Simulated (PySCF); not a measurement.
C5H11N at 2 levels of theory: results, times and hardware

C5H11N (SMILES CC(C)N1CC1) has 17 atoms, and is taken here as neutral and with spin multiplicity 1. An NMR calculation at the PBE0/pcSseg-1 level (157 basis functions) took 13 s in PySCF, on 1 thread of an Intel Xeon 6975P-C (Granite Rapids). Every run below took under a minute.

Neighbour distances: C–N 1.44 to 1.45 Å, C–C 1.48 to 1.53 Å, C–H 1.08 to 1.11 Å. NMR calculation, run with PySCF 2.14.0 (with in-house routines). Settings: pcSseg-1 (157 functions); density fitting; continuum solvent, chloroform. PBE0 took 13 s on 1 thread of an Intel Xeon 6975P-C (Granite Rapids). Result: mean C shielding 154.3 ppm, mean H shielding 30.47 ppm, HOMO–LUMO gap 8.49 eV.

Neighbour distances: C–N 1.44 to 1.45 Å, C–C 1.48 to 1.53 Å, C–H 1.08 to 1.11 Å. NMR calculation, computed with PySCF 2.14.0 (with in-house routines). Settings: pcSseg-1 (157 functions); density fitting. BHandHLYP took 15 s on 1 thread of an Arm Neoverse V1. Result: mean C shielding 154.3 ppm, mean H shielding 30.72 ppm, HOMO–LUMO gap 10.30 eV.

Times are wall-clock times, each measured once on a host shared with other jobs, which makes it rough. The results hold for the settings shown, and need not be converged.
